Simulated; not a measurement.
# What r²SCAN0 and ωB97X-V cost for C2H6GeO

C2H6GeO (SMILES C[CH2][Ge][OH]) has 10 atoms, and is taken here as neutral and with spin multiplicity 3, which need not be its ground state. A run at the ωB97X-V/aug-cc-pVTZ level (335 basis functions) needed 14 s, on 4 threads of an Intel Xeon 6975P-C (Granite Rapids). Every run below took under a minute.

Neighbour distances include: Ge–O 1.79 Å, Ge–C 2.01 Å, C–C 1.52 Å, O–H 0.96 Å. Single points, run with an electronic-structure code. Settings: unrestricted. Each one ran with 4 threads of an Intel Xeon 6975P-C (Granite Rapids).
- r²SCAN0-D4 (cc-pVDZ, 99 functions): 2.2 s; energy −2231.81168 hartree
- ωB97X-V (aug-cc-pVTZ, 335 functions): 14 s; energy −2231.82666 hartree

No cost ratio is given, since the runs differ in settings.

The ωB97X-V/aug-cc-pVTZ run was launched with `dft run in.yaml --threads 4 --pin off --events-out ev --progress --plain --max-ram 10444MiB`.

Times are wall-clock times, each measured once on a shared host, where other jobs can slow it. The program was a development build of December 2026, and later builds may differ in speed. Unless noted, its times include a search for a lower state from other starts. The results hold for the settings shown, and need not be converged.
